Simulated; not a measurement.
# C3H5AlZn at 2 levels of theory: results, times and hardware

C3H5AlZn has 10 atoms, and is taken here as neutral and with spin multiplicity 1. A run at the r²SCAN-D4/def2-SVP level (116 basis functions) took 3.6 s, on 2 threads of an Intel Xeon at 2.5 GHz (Skylake/Cascade Lake). Every run below took under ten seconds.

Neighbour distances include: Zn–Al 2.51 Å, Al–C 1.97 Å, C–C 1.32 to 1.53 Å, Al–H 1.56 Å. Single points, run with an electronic-structure code. Hardware for each run: 2 threads of an Intel Xeon at 2.5 GHz (Skylake/Cascade Lake).
- r²SCAN-D4 (def2-SVP, 116 functions; no search from other starts): 3.6 s; energy −2138.49942 hartree, HOMO–LUMO gap 3.25 eV
- HF (STO-3G, 47 functions): 5.7 s; energy −2111.25246 hartree

No ratio is drawn from the two times, since the runs differ in settings.

The r²SCAN-D4/def2-SVP run was launched with `dft run input.yaml --threads 2 --pin off --max-ram 4350MiB --events-out events.jsonl --progress --plain --runs-dir runs`.

Each time is the wall time of a single run on a shared host, where other jobs can slow it. The times of the program are those of a development build of December 2026. Unless noted, its times include a search for a lower state from other starts. Results belong to these settings; their convergence is not shown here.
